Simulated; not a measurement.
# C2H6BLi: results and run times by method

C2H6BLi has 10 atoms, and is taken here as neutral and with spin multiplicity 1. A run at the CCSD(T)/def2-TZVP level (143 basis functions) took 41 s, on 1 thread of an Intel Xeon at 2.5 GHz (Skylake/Cascade Lake). Every run below took under a minute.

Neighbour distances include: B–C 1.48 to 1.64 Å, Li–C 1.99 to 2.18 Å, Li–B 2.13 Å, C–H 1.10 to 1.13 Å. Single points, computed with an electronic-structure code. Hardware for each run: 1 thread of an Intel Xeon at 2.5 GHz (Skylake/Cascade Lake).

| Method | Basis | Energy (hartree) | Correlation energy (hartree) | HOMO–LUMO gap (eV) | Dipole (D) | Wall time | Notes |
| --- | --- | --- | --- | --- | --- | --- | --- |
| PBE0 | def2-TZVPD (182 functions) | −112.07148 | – | 4.52 | 5.42 | 13 s | also forces |
| CCSD(T) | def2-TZVP (143 functions) | −111.94741 | −0.56169 | – | – | 41 s | 3 frozen orbitals |

No cost ratio is given, since the runs differ in settings.

The CCSD(T)/def2-TZVP run was launched with `dft run input.yaml --threads 1 --pin off --max-ram 2610MiB --events-out events.jsonl --progress --plain --runs-dir runs`.

Times are wall-clock times, each measured once on a shared host, where other jobs can slow it. The program was a development build of December 2026, and later builds may differ in speed. Unless noted, its times include a search for a lower state from other starts. Results belong to these settings; their convergence is not shown here.
